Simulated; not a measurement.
# Timings for C6H3FGe: HF and r²SCAN

C6H3FGe (SMILES C#CC#[C][Ge]([F])=[C]=C) has 11 atoms, and is taken here as neutral and with spin multiplicity 1. A run at the r²SCAN-D4/def2-SVP level (145 basis functions) took 3.9 s, on 2 threads of an Arm Neoverse V1.

Neighbour distances: Ge–F 1.80 Å, Ge–C 1.92 to 1.93 Å, C–C 1.21 to 1.36 Å, C–H 1.05 to 1.08 Å. Single points, run with an electronic-structure code. Each one ran with 2 threads of an Arm Neoverse V1.

| Method | Basis | Energy (hartree) | HOMO–LUMO gap (eV) | Wall time | Notes |
| --- | --- | --- | --- | --- | --- |
| r²SCAN-D4 | def2-SVP (145 functions) | −2406.38976 | 2.19 | 3.9 s | no search from other starts |
| HF | STO-3G (56 functions) | −2375.66604 | – | 0.54 s |  |

No ratio is drawn from the two times, since the runs differ in settings.

The r²SCAN-D4/def2-SVP run was launched with `dft run input.yaml --threads 2 --pin off --max-ram 6090MiB --events-out events.jsonl --progress --plain --runs-dir runs`.

Each time is the wall time of a single run on a shared host, where other jobs can slow it. The times of the program are those of a development build of December 2026. Unless noted, its times include a search for a lower state from other starts. The results hold for the settings shown, and need not be converged.
